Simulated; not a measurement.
CH6N2Na at 3 levels of theory: results, times and hardware

CH6N2Na has 10 atoms, and is taken here with a charge of +1 and with spin multiplicity 1. A run at the CCSD(T)/def2-TZVP level (161 basis functions) needed 31 s, on 2 threads of an Intel Xeon Platinum 8488C (Sapphire Rapids). Every run below took under a minute.

Neighbour distances include: Na–N 2.39 Å, Na–C 2.86 Å, C–N 1.47 Å, N–H 1.02 Å. Single points, computed with an electronic-structure code. Hardware for each run: 2 threads of an Intel Xeon Platinum 8488C (Sapphire Rapids).

Method   Basis                       Energy (hartree)  Correlation energy (hartree)  HOMO–LUMO gap (eV)  Wall time  Notes
PBE0     def2-TZVPD (200 functions)  −313.14327        –                             7.69                3.9 s      also forces
CCSD(T)  def2-TZVP (161 functions)   −312.85660        −0.81671                      –                   31 s       4 frozen orbitals

No ratio is drawn from the two times, since the runs differ in settings.

Another geometry was used too. Neighbour distances include: Na–N 2.34 Å, Na–C 2.78 Å, C–N 1.46 Å, N–H 1.01 to 1.02 Å. Single point, computed with an electronic-structure code. Settings: def2-SVP (87 functions); no search from other starts. r²SCAN-D4 took 1.9 s on 2 threads of an Intel Xeon Platinum 8488C (Sapphire Rapids). Result: energy −313.07524 hartree.

The CCSD(T)/def2-TZVP run was launched with:
    dft run input.yaml --threads 2 --pin off --max-ram 4350MiB --events-out events.jsonl --progress --plain --runs-dir runs

Times are wall-clock times, each measured once on a host shared with other jobs, which makes it rough. The program was a development build of December 2026, and later builds may differ in speed. Unless noted, its times include a search for a lower state from other starts. The results hold for the settings shown, and need not be converged.
